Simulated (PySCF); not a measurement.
# C7H7ClO: results and run times by method

C7H7ClO (SMILES COC12C=CC1C(Cl)=C2) has 16 atoms, and is taken here as neutral and with spin multiplicity 1. An NMR calculation at the PBE0/pcSseg-0 level (99 basis functions) finished in 18 s in PySCF, on 1 thread of an Arm Neoverse N1. Every run below took under a minute.

Neighbour distances: C–Cl 1.70 Å, C–O 1.39 to 1.41 Å, C–C 1.33 to 1.56 Å, C–H 1.07 to 1.09 Å. NMR calculations, computed with PySCF 2.14.0 (with in-house routines). Settings: density fitting. Hardware for each run: 1 thread of an Arm Neoverse N1.

| Method | Basis | Mean C shielding (ppm) | Mean H shielding (ppm) | HOMO–LUMO gap (eV) | Wall time | Notes |
| --- | --- | --- | --- | --- | --- | --- |
| LDA | pcSseg-1 (195 functions) | 60.9 | 25.86 | 3.91 | 28 s | continuum solvent, methanol |
| PBE0 | pcSseg-0 (99 functions) | 73.6 | 28.11 | 6.32 | 18 s |  |
| ωB97X | pcSseg-1 (195 functions) | 72.0 | 26.72 | 10.63 | 55 s |  |

No ratio to LDA/pcSseg-1 is drawn for PBE0/pcSseg-0 or ωB97X/pcSseg-1, since the runs differ in settings.

Each time is the wall time of a single run on a host shared with other jobs, which makes it rough. The results hold for the settings shown, and need not be converged.
